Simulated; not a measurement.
Zn2SeO: results and run times by method

The system is a crystal of composition Zn2SeO. A run at the HSE06 level (4 atoms, 4×4×4 k mesh) finished in 35 s, on 4 threads of an Arm Neoverse N1. Every run below took under a minute.

Cell: 4 atoms, space group R3m, edges of 6.305 Å, angles of 33.4°, 16.89 Å³ per atom. Single points with forces and stress, computed with an electronic-structure code. Settings: no spin polarisation.

Method  Basis        k mesh  Gap (eV)  Pressure (GPa)  Largest force (eV/Å)  Wall time  Hardware                          Notes
PBE     PAW, 420 eV  8×8×8   none      3.4             0.133                 2.6 s      2 threads, AMD EPYC 9R45 (Zen 5)  also bands on a path
r²SCAN  PAW, 500 eV  6×6×6   none      0.0             0.017                 9.9 s      4 threads, Arm Neoverse N1        also fields on a grid
HSE06   PAW, 420 eV  4×4×4   none      1.6             0.086                 35 s       4 threads, Arm Neoverse N1

No ratio to PBE is drawn for r²SCAN or HSE06, since the runs differ in hardware and settings.

The HSE06 run was launched with:
    dft run input.yaml --threads 4 --pin off --max-ram 3686MiB --backend cpu --events-out ev --progress --plain --runs-dir out

Each time is the wall time of a single run on a shared host, where other jobs can slow it. The program was a development build of December 2026, and later builds may differ in speed. The 4×4×4 mesh is coarse, and a denser one would cost more. Results belong to these settings; their convergence is not shown here.
